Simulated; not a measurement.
# Timings for C4H3ClOS: r²SCAN, CCSD(T) and more

C4H3ClOS (SMILES Oc1csc(Cl)c1) has 10 atoms, and is taken here as neutral and with spin multiplicity 1. A run at the CCSD(T)/def2-SVP level (121 basis functions) took 24 s, on 2 threads of an Intel Xeon Platinum 8259CL (Cascade Lake).

Neighbour distances include: C–Cl 1.72 Å, C–S 1.74 Å, C–O 1.36 Å, C–C 1.38 to 1.44 Å. Single points, computed with an electronic-structure code. Each run used 2 threads of an Intel Xeon Platinum 8259CL (Cascade Lake).

| Method | Basis | Energy (hartree) | Correlation energy (hartree) | Wall time | Notes |
| --- | --- | --- | --- | --- | --- |
| MP2 | def2-TZVPP (281 functions) | −1086.41683 | −1.23212 | 17 s | 15 frozen orbitals |
| CCSD(T) | def2-SVP (121 functions) | −1085.67079 | −1.05105 | 24 s | 15 frozen orbitals |

No cost ratio is given, since the runs differ in settings.

Another geometry was used too. Neighbour distances include: C–Cl 1.71 Å, C–S 1.72 to 1.73 Å, C–O 1.36 Å, C–C 1.36 to 1.42 Å. Single point, computed with an electronic-structure code. Settings: def2-SVP (121 functions); no search from other starts. r²SCAN-D4 took 4.2 s on 2 threads of an Intel Xeon Platinum 8259CL (Cascade Lake). Result: energy −1087.20430 hartree, HOMO–LUMO gap 4.18 eV.

The CCSD(T)/def2-SVP run was launched with `dft run input.yaml --threads 2 --pin off --max-ram 5220MiB --events-out events.jsonl --progress --plain --runs-dir runs`.

Each time is the wall time of a single run on a host shared with other jobs, which makes it rough. The program was a development build of December 2026, and later builds may differ in speed. Unless noted, its times include a search for a lower state from other starts. Results belong to these settings; their convergence is not shown here.
